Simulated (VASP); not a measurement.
# The cost of calculations on Co14Ag

The system is a supercell of composition Co14Ag. A run at the r²SCAN level (15 atoms, 4×4×2 k mesh) needed 72 min in VASP, with 1 MPI rank on an Intel Xeon.

Cell: 15 atoms, edges of 4.985, 4.985 and 8.065 Å, angles of 90°, 90° and 120°, 11.57 Å³ per atom. Single points with forces, stress and populations, run with VASP 6.6.1. Settings: a 4×4×2 k mesh; spin-polarised. Each run used 1 MPI rank on an Intel Xeon.
- PBE (plane waves to 520 eV with PAW (Ag, Co)): 24 min; no gap, pressure 2.9 GPa, largest force 0.019 eV/Å, net moment 22.46 μB
- PBEsol (plane waves to 520 eV with PAW (Ag, Co)): 24 min; no gap, pressure −6.5 GPa, largest force 0.118 eV/Å, net moment 22.46 μB
- r²SCAN (plane waves to 580 eV with PAW (Ag, Co)): 72 min; no gap, pressure −0.2 GPa, largest force 0.217 eV/Å, net moment 24.64 μB

No ratio to PBE is drawn for r²SCAN, since the runs differ in settings. The time of r²SCAN includes a first step with PBE, which took 23 min.

Each step of the r²SCAN run was launched with `mpirun -np 1 vasp_std > vasp.out`.

Each time is the wall time of a single run on a host shared with other jobs, which makes it rough. The results hold for the settings shown, and need not be converged.
